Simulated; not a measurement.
How long does r²SCAN take for Si2PH6F2?

Si2PH6F2 (SMILES F[SiH2][PH+](F)[SiH3]) has 11 atoms, and is taken here with a charge of +1 and with spin multiplicity 1. A run at the r²SCAN-D4/def2-SVP level (112 basis functions) took 2.5 s, on 2 threads of an Intel Xeon Platinum 8259CL (Cascade Lake).

Neighbour distances include: Si–P 2.35 to 2.37 Å, P–F 1.61 Å, Si–F 1.59 Å, P–H 1.39 Å. Single points, run with an electronic-structure code. Each one ran with 2 threads of an Intel Xeon Platinum 8259CL (Cascade Lake).

Method     Basis                     Energy (hartree)  HOMO–LUMO gap (eV)  Wall time  Notes
r²SCAN-D4  def2-SVP (112 functions)  −1122.79413       5.08                2.5 s      no search from other starts
HF         STO-3G (43 functions)     −1107.55171       –                   0.46 s

No cost ratio is given, since the runs differ in settings.

The r²SCAN-D4/def2-SVP run was launched with:
    dft run input.yaml --threads 2 --pin off --max-ram 4350MiB --events-out events.jsonl --progress --plain --runs-dir runs

Times are wall-clock times, each measured once on a shared host, where other jobs can slow it. The program was a development build of December 2026, and later builds may differ in speed. Unless noted, its times include a search for a lower state from other starts. The results hold for the settings shown, and need not be converged.
